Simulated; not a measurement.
# Timings for GeSiHOF2: HF and r²SCAN

GeSiHOF2 (SMILES F[SiH]F.[O][Ge]) has 6 atoms, and is taken here as neutral and with spin multiplicity 2. A run at the r²SCAN-D4/def2-SVP level (97 basis functions) needed 1.6 s, on 2 threads of an Intel Xeon 6975P-C (Granite Rapids). Every run below took under ten seconds.

Neighbour distances: Ge–O 1.59 Å, Si–F 1.62 Å, Si–H 1.44 Å. No bond of normal length joins SiHF2 and GeO, which come within 2.87 Å. Single points, run with an electronic-structure code. Settings: unrestricted. Each one ran with 2 threads of an Intel Xeon 6975P-C (Granite Rapids).
- r²SCAN-D4 (def2-SVP, 97 functions; no search from other starts): 1.6 s; energy −2641.33959 hartree
- HF (STO-3G, 43 functions): 1.8 s; energy −2607.80405 hartree

No cost ratio is given, since the runs differ in settings. ⟨S²⟩ of the unrestricted determinant reaches 1.26, against 0.75 for a pure spin state.

The r²SCAN-D4/def2-SVP run was launched with `dft run input.yaml --threads 2 --pin off --max-ram 4350MiB --events-out events.jsonl --progress --plain --runs-dir runs`.

Each time is the wall time of a single run on a host shared with other jobs, which makes it rough. The times of the program are those of a development build of December 2026. Unless noted, its times include a search for a lower state from other starts. The results hold for the settings shown, and need not be converged.
